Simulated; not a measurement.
# Timings for CAlOSi: HF and r²SCAN

CAlOSi has 4 atoms, and is taken here with a charge of +1 and with spin multiplicity 1. A run at the r²SCAN-D4/def2-SVP level (64 basis functions) needed 3.3 s, on 1 thread of an AMD EPYC 7R43 (Zen 3). Every run below took under ten seconds.

Neighbour distances include: Si–O 1.79 Å, Al–O 1.89 Å, Si–C 1.90 Å, Al–C 2.05 Å. Single points, computed with an electronic-structure code. Each one ran with 1 thread of an AMD EPYC 7R43 (Zen 3).
- r²SCAN-D4 (def2-SVP, 64 functions; no search from other starts): 3.3 s; energy −644.45991 hartree
- HF (STO-3G, 28 functions): 0.24 s; energy −635.61799 hartree

No ratio is drawn from the two times, since the runs differ in settings.

The r²SCAN-D4/def2-SVP run was launched with `dft run input.yaml --threads 1 --pin off --max-ram 2610MiB --events-out events.jsonl --progress --plain --runs-dir runs`.

Times are wall-clock times, each measured once on a shared host, where other jobs can slow it. The times of the program are those of a development build of December 2026. Unless noted, its times include a search for a lower state from other starts. The results hold for the settings shown, and need not be converged.
